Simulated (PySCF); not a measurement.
# The cost of calculations on C3H5BF

C3H5BF (SMILES F[BH2-]C1C=C1) has 10 atoms, and is taken here with a charge of −1 and with spin multiplicity 1. An NMR calculation at the PBE0/pcSseg-1 level (110 basis functions) finished in 4.3 s in PySCF, on 1 thread of an Arm Neoverse V2.

Neighbour distances include: B–F 1.47 Å, C–C 1.30 to 1.52 Å, B–C 1.63 Å, C–H 1.09 to 1.11 Å. NMR calculation, run with PySCF 2.14.0 (with in-house routines). Settings: pcSseg-1 (110 functions); density fitting. PBE0 took 4.3 s on 1 thread of an Arm Neoverse V2. Result: mean C shielding 88.5 ppm, mean H shielding 26.97 ppm, HOMO–LUMO gap 5.83 eV.

The geometry is the same as above. Single point, run with PySCF 2.14.0 (with in-house routines). Settings: ma-def2-TZVP (205 functions); density fitting. ωB97X-D3(BJ) took 6.1 s on 1 thread of an Arm Neoverse V2. Result: energy −242.17680 hartree, HOMO–LUMO gap 7.61 eV.

Each time is the wall time of a single run on a host shared with other jobs, which makes it rough. The results hold for the settings shown, and need not be converged.
